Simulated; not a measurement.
# NbS4 at 10 levels of theory: results, times and hardware

NbS4 has 5 atoms, and is taken here with a charge of −3 and with spin multiplicity 1. A run at the CCSD(T)/def2-SVPD level (142 basis functions) needed 49 s, on 4 threads of an Intel Xeon at 2.5 GHz, building on an earlier run. Every run below took under a minute.

Neighbour distances: Nb–S 2.33 Å. Single points, computed with an electronic-structure code. Settings: no search from other starts; core potential; started from an earlier run. Each one ran with 4 threads of an Intel Xeon at 2.5 GHz.

| Method | Basis | Energy (hartree) | Correlation energy (hartree) | HOMO–LUMO gap (eV) | Wall time | Notes |
| --- | --- | --- | --- | --- | --- | --- |
| PBE-D4 | def2-TZVPD (224 functions) | −1649.23621 | – | 1.20 | 6.0 s |  |
| r²SCAN-D4 | def2-TZVPD (224 functions) | −1649.80573 | – | 1.74 | 13 s |  |
| HF | def2-TZVPD (224 functions) | −1646.51161 | – | 5.66 | 9.6 s |  |
| B3LYP-D4 | def2-TZVPD (224 functions) | −1649.97286 | – | 2.14 | 12 s |  |
| HSE06-D4 | def2-TZVPD (224 functions) | −1649.27323 | – | 1.81 | 12 s |  |
| PBE0-D4 | def2-TZVPD (224 functions) | −1649.30259 | – | 2.45 | 12 s |  |
| PBE-QIDH | def2-TZVPD (224 functions) | −1648.87501 | – | – | 23 s | 20 frozen orbitals |
| MP2 | def2-TZVPD (224 functions) | −1647.67408 | −1.16243 | – | 13 s | 20 frozen orbitals |
| RPA@PBE | def2-TZVPD (224 functions) | −1648.16977 | −1.74537 | – | 17 s | 20 frozen orbitals |
| CCSD(T) | def2-SVPD (142 functions) | −1646.97965 | −1.00208 | – | 49 s | 20 frozen orbitals |

No ratio to PBE-D4/def2-TZVPD is drawn for the higher levels, because of different settings or a start from an earlier run. The highest filled level lies above zero in at least one run, where the extra charge is then held only by the finite basis.

The CCSD(T)/def2-SVPD run was launched with `dft run in.yaml --threads 4 --pin off --events-out ev --progress --plain --max-ram 3916MiB`.

Times are wall-clock times, each measured once on a shared host, where other jobs can slow it. The program was a development build of December 2026, and later builds may differ in speed. Results belong to these settings; their convergence is not shown here.
